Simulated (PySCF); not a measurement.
# The cost of calculations on NaSi2H6O

NaSi2H6O has 10 atoms, and is taken here with a charge of +1 and with spin multiplicity 1. An NMR calculation at the PBE0/pcSseg-1 level (111 basis functions) needed 4.1 s in PySCF, on 1 thread of an AMD EPYC 9R45 (Zen 5). Every run below took under ten seconds.

Neighbour distances: Na–Si 3.34 to 3.35 Å, Si–O 1.71 Å, Na–O 2.21 Å, Si–H 1.48 to 1.49 Å. NMR calculation, run with PySCF 2.14.0 (with in-house routines). Settings: pcSseg-1 (111 functions); density fitting. PBE0 took 4.1 s on 1 thread of an AMD EPYC 9R45 (Zen 5). Result: mean H shielding 26.04 ppm, HOMO–LUMO gap 7.34 eV.

The geometry is the same as above. Single point, run with PySCF 2.14.0 (with in-house routines). Settings: def2-TZVP (173 functions); density fitting. ωB97X-D3(BJ) took 4.0 s on 1 thread of an AMD EPYC 9R45 (Zen 5). Result: energy −820.14232 hartree, HOMO–LUMO gap 11.35 eV.

Each time is the wall time of a single run on a shared host, where other jobs can slow it. The results hold for the settings shown, and need not be converged.
